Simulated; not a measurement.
# What r²SCANh and ωB97M-V cost for C4H7Al

C4H7Al has 12 atoms, and is taken here with a charge of −1 and with spin multiplicity 2. A run at the ωB97M-V/def2-SVP level (109 basis functions) needed 8.5 s, on 4 threads of an AMD EPYC 7B13 (Zen 3). Every run below took under ten seconds.

Neighbour distances: Al–C 1.90 to 2.29 Å, C–C 1.36 to 1.53 Å, Al–H 1.59 Å, C–H 1.08 to 1.10 Å. Single points, run with an electronic-structure code. Settings: unrestricted. Hardware for each run: 4 threads of an AMD EPYC 7B13 (Zen 3).

| Method | Basis | Energy (hartree) | Wall time | Notes |
| --- | --- | --- | --- | --- |
| r²SCANh | 6-31G* (88 functions) | −398.84713 | 8.5 s |  |
| ωB97M-V | def2-SVP (109 functions) | −398.69700 | 8.5 s | also forces |

No cost ratio is given, since the runs differ in settings.

The ωB97M-V/def2-SVP run was launched with `dft run in.yaml --threads 4 --pin off --events-out ev --progress --plain --max-ram 10444MiB`.

Times are wall-clock times, each measured once on a shared host, where other jobs can slow it. The times of the program are those of a development build of December 2026. Unless noted, its times include a search for a lower state from other starts. Results belong to these settings; their convergence is not shown here.
